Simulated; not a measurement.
# What HF and r²SCAN cost for CH2OSi

CH2OSi has 5 atoms, and is taken here as neutral and with spin multiplicity 1. A run at the r²SCAN-D4/def2-SVP level (56 basis functions) needed 1.0 s, on 1 thread of an Arm Neoverse V2.

Neighbour distances: Si–O 1.51 Å, C–H 1.10 Å. No bond of normal length joins CH2 and SiO, which come within 2.23 Å. Single points, computed with an electronic-structure code. Each one ran with 1 thread of an Arm Neoverse V2.

| Method | Basis | Energy (hartree) | HOMO–LUMO gap (eV) | Wall time | Notes |
| --- | --- | --- | --- | --- | --- |
| r²SCAN-D4 | def2-SVP (56 functions) | −403.56249 | 1.44 | 1.0 s | no search from other starts |
| HF | STO-3G (21 functions) | −397.77217 | – | 0.10 s |  |

No ratio is drawn from the two times, since the runs differ in settings.

The r²SCAN-D4/def2-SVP run was launched with `dft run input.yaml --threads 1 --pin off --max-ram 2610MiB --events-out events.jsonl --progress --plain --runs-dir runs`.

Times are wall-clock times, each measured once on a shared host, where other jobs can slow it. The times of the program are those of a development build of December 2026. Unless noted, its times include a search for a lower state from other starts. Results belong to these settings; their convergence is not shown here.
